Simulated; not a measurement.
# How long does r²SCAN take for C3H3FN2S?

C3H3FN2S (SMILES Nc1cnsc1F) has 10 atoms, and is taken here as neutral and with spin multiplicity 1. A run at the r²SCAN-D4/def2-SVP level (117 basis functions) finished in 1.7 s, on 2 threads of an Intel Xeon at 2.7 GHz. Every run below took under ten seconds.

Neighbour distances include: N–S 1.63 Å, C–S 1.73 Å, C–F 1.34 Å, C–N 1.30 to 1.38 Å. Single points, computed with an electronic-structure code. Each one ran with 2 threads of an Intel Xeon at 2.7 GHz.

| Method | Basis | Energy (hartree) | Wall time | Notes |
| --- | --- | --- | --- | --- |
| r²SCAN-D4 | def2-SVP (117 functions) | −723.06421 | 1.7 s | no search from other starts |
| HF | STO-3G (42 functions) | −712.60115 | 0.33 s |  |

No ratio is drawn from the two times, since the runs differ in settings.

The r²SCAN-D4/def2-SVP run was launched with `dft run input.yaml --threads 2 --pin off --max-ram 4350MiB --events-out events.jsonl --progress --plain --runs-dir runs`.

Times are wall-clock times, each measured once on a shared host, where other jobs can slow it. The times of the program are those of a development build of December 2026. Unless noted, its times include a search for a lower state from other starts. Results belong to these settings; their convergence is not shown here.
